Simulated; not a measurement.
# Zn5Te4: results and run times by method

Zn5Te4 has 9 atoms, and is taken here as neutral and with spin multiplicity 3, which need not be its ground state. A run at the PBE0-D4/def2-SVP level (259 basis functions) took 2.3 min, on 4 threads of an Intel Xeon at 2.5 GHz, building on an earlier run. Every run below took under five minutes.

Neighbour distances: Zn–Te 2.50 to 2.62 Å, Zn–Zn 2.57 to 2.97 Å. Single points, computed with an electronic-structure code. Settings: def2-SVP (259 functions); unrestricted; no search from other starts; core potential; started from an earlier run. Each one ran with 4 threads of an Intel Xeon at 2.5 GHz.
- PBE-D4: 31 s; energy −9966.68409 hartree
- r²SCAN-D4: 94 s; energy −9968.41198 hartree
- PBE0-D4: 2.3 min; energy −9966.87570 hartree

No ratio to PBE-D4 is drawn for r²SCAN-D4 or PBE0-D4, because of a start from an earlier run.

The PBE0-D4 run was launched with `dft run in.yaml --threads 4 --pin off --events-out ev --progress --plain --max-ram 6963MiB`.

Each time is the wall time of a single run on a shared host, where other jobs can slow it. The times of the program are those of a development build of December 2026. The results hold for the settings shown, and need not be converged.
